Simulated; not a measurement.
Ge2P at 10 levels of theory: results, times and hardware

Ge2P has 3 atoms, and is taken here with a charge of +1 and with spin multiplicity 3, which need not be its ground state. A run at the RPA@PBE/cc-pVTZ level (120 basis functions) needed 15 s, on one NVIDIA H100 GPU and 2 threads of an AMD EPYC 7R13 (Zen 3).

Neighbour distances: Ge–Ge 2.63 Å, Ge–P 2.23 Å. Single points, computed with an electronic-structure code.

Method          Basis                    Energy (hartree)  Correlation energy (hartree)  Wall time  Hardware                                            Notes
PBE             cc-pVTZ (120 functions)  −4494.36023       –                             8.5 s      1 × NVIDIA H100 + 2 threads, AMD EPYC 7R13 (Zen 3)  unrestricted
r²SCAN          cc-pVTZ (120 functions)  −4495.08542       –                             15 s       1 × NVIDIA H100 + 2 threads, AMD EPYC 7R13 (Zen 3)  unrestricted
HF              cc-pVTZ (120 functions)  −4491.27527       –                             48 s       1 thread, AMD EPYC 7R13 (Zen 3)                     unrestricted
B3LYP           cc-pVTZ (120 functions)  −4495.24075       –                             9.0 s      1 × NVIDIA H100 + 2 threads, AMD EPYC 7R13 (Zen 3)  unrestricted
PBE0            cc-pVTZ (120 functions)  −4494.48119       –                             8.5 s      1 × NVIDIA H100 + 2 threads, AMD EPYC 7R13 (Zen 3)  unrestricted
ωB97M-V         cc-pVTZ (120 functions)  −4494.88584       –                             9.0 s      1 × NVIDIA H100 + 2 threads, AMD EPYC 7R13 (Zen 3)  unrestricted
B2PLYP          cc-pVTZ (120 functions)  −4494.19119       –                             10 s       1 × NVIDIA H100 + 2 threads, AMD EPYC 7R13 (Zen 3)  33 frozen orbitals; unrestricted
MP2             cc-pVDZ (72 functions)   −4491.38573       −0.27614                      62 s       1 thread, Arm Neoverse V1                           23 frozen orbitals; restricted open-shell; also forces
RPA@PBE         cc-pVTZ (120 functions)  −4491.73952       −0.52074                      15 s       1 × NVIDIA H100 + 2 threads, AMD EPYC 7R13 (Zen 3)  33 frozen orbitals; unrestricted
MRCISD+Q(10,8)  STO-3G (45 functions)    −4440.31109       –                             41 s       1 thread, Arm Neoverse V1                           frozen core; restricted open-shell

No ratio to PBE/cc-pVTZ is drawn for the higher levels, because of different hardware or settings or searches for a lower state.

The RPA@PBE/cc-pVTZ run was launched with:
    dft run in.yaml --threads 2 --pin off --events-out ev --progress --plain --max-ram 24576MiB --backend cuda --devices 0, --max-vram 18GiB

Each time is the wall time of a single run on a host shared with other jobs, which makes it rough. Other jobs may have used the GPU too. The program was a development build of December 2026, and later builds may differ in speed. Unless noted, its times include a search for a lower state from other starts. The results hold for the settings shown, and need not be converged.
